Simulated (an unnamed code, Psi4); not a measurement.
# Timings for MoO2ClF: PBE, CCSD(T) and more

MoO2ClF (SMILES [O]=[Mo](=[O])([F])[Cl]) has 5 atoms, and is taken here as neutral and with spin multiplicity 1. A run at the CCSD(T)/def2-QZVPP level (322 basis functions) needed 20 s in the unnamed code, on one NVIDIA H100 GPU and 2 threads of an AMD EPYC 7R13 (Zen 3).

Neighbour distances: Mo–Cl 2.24 Å, Mo–F 1.84 Å, Mo–O 1.66 Å. Single points, computed with the unnamed code. Settings: core potential.

| Method | Basis | Energy (hartree) | Correlation energy (hartree) | HOMO–LUMO gap (eV) | Dipole (D) | Wall time | Hardware | Notes |
| --- | --- | --- | --- | --- | --- | --- | --- | --- |
| LDA | def2-TZVPP (191 functions) | −775.77665 | – | 4.14 | – | 0.95 s | 4 threads, Arm Neoverse V1 |  |
| BLYP-D4 | def2-TZVPP (191 functions) | −779.03601 | – | 4.15 | – | 1.8 s | 4 threads, Arm Neoverse V1 |  |
| B97M-V | def2-TZVPP (191 functions) | −778.84839 | – | 4.67 | – | 6.5 s | 4 threads, Arm Neoverse V1 |  |
| r²SCAN-D4 | def2-TZVPP (191 functions) | −778.95342 | – | 4.57 | 1.12 | 4.2 s | 4 threads, Arm Neoverse V1 | also forces |
| HSE06-D4 | def2-TZVPP (191 functions) | −778.59696 | – | 5.71 | – | 2.6 s | 4 threads, Arm Neoverse V1 |  |
| PBE0-D4 | def2-TZVPP (191 functions) | −778.61506 | – | 6.50 | – | 2.3 s | 4 threads, Arm Neoverse V1 |  |
| r²SCANh-D4 | def2-TZVPP (191 functions) | −778.89930 | – | 5.45 | – | 4.5 s | 4 threads, Arm Neoverse V1 |  |
| B2PLYP | def2-TZVPP (191 functions) | −778.69450 | – | – | – | 6.0 s | 4 threads, Arm Neoverse V1 | 8 frozen orbitals |
| MP2 | def2-QZVPP (322 functions) | −778.12745 | −1.66698 | – | – | 9.0 s | 4 threads, Arm Neoverse V1 | 8 frozen orbitals |
| RPA@PBE | def2-TZVPP (191 functions) | −778.49499 | −2.15777 | – | – | 4.7 s | 4 threads, Arm Neoverse V1 | 8 frozen orbitals |
| CCSD(T) | def2-TZVPP (191 functions) | −777.97155 | −1.54108 | – | – | 1.8 min | 4 threads, Arm Neoverse V1 | 8 frozen orbitals |
| CCSD(T) | def2-QZVPP (322 functions) | −778.13044 | −1.66998 | – | – | 20 s | 1 × NVIDIA H100 + 2 threads, AMD EPYC 7R13 (Zen 3) | 8 frozen orbitals |

With matching settings and hardware, B2PLYP/def2-TZVPP took about 3.4 times as long as BLYP-D4/def2-TZVPP, RPA@PBE/def2-TZVPP about 2.6 times and CCSD(T)/def2-TZVPP about 60 times. No ratio to BLYP-D4/def2-TZVPP is drawn for r²SCAN-D4/def2-TZVPP, MP2/def2-QZVPP or CCSD(T)/def2-QZVPP, since the runs differ in hardware or settings. MP2/def2-QZVPP gives 100 % of the correlation energy of CCSD(T)/def2-QZVPP.

Neighbour distances: Mo–Cl 2.24 Å, Mo–F 1.84 Å, Mo–O 1.66 Å. Single points, run with Psi4 1.11. Settings: density fitting; core potential. Each run used 2 threads of an Intel Xeon 6975P-C (Granite Rapids).

| Method | Basis | Energy (hartree) | Correlation energy (hartree) | HOMO–LUMO gap (eV) | Dipole (D) | Notes |
| --- | --- | --- | --- | --- | --- | --- |
| PBE-D4 | def2-TZVPP (191 functions) | −778.66878 | – | 4.19 | 1.10 |  |
| r²SCAN-D4 | def2-TZVPP (191 functions) | −778.95336 | – | 4.57 | 1.13 |  |
| ωB97M-V | def2-TZVPP (191 functions) | −778.84353 | – | 10.96 | 1.08 |  |
| MP2 | def2-QZVPP (322 functions) | −778.12710 | −1.66672 | – | – | 8 frozen orbitals; density fitting for correlation |
| CCSD(T) | def2-TZVPP (191 functions) | −777.97247 | −1.54206 | – | – | 8 frozen orbitals; density fitting for correlation |

No ratio to PBE-D4/def2-TZVPP is drawn for the higher levels, since the runs differ in settings.

The CCSD(T)/def2-QZVPP run was launched with `dft run in.yaml --threads 2 --pin off --events-out ev --progress --plain --max-ram 32768MiB --backend cuda --devices 0, --max-vram 18GiB`.

Times are wall-clock times, each measured once on a host shared with other jobs, which makes it rough. Other jobs may have used the GPU too. The unnamed code was a development build of December 2026, and later builds may differ in speed. Unless noted, its times include a search for a lower state from other starts. Results belong to these settings; their convergence is not shown here.
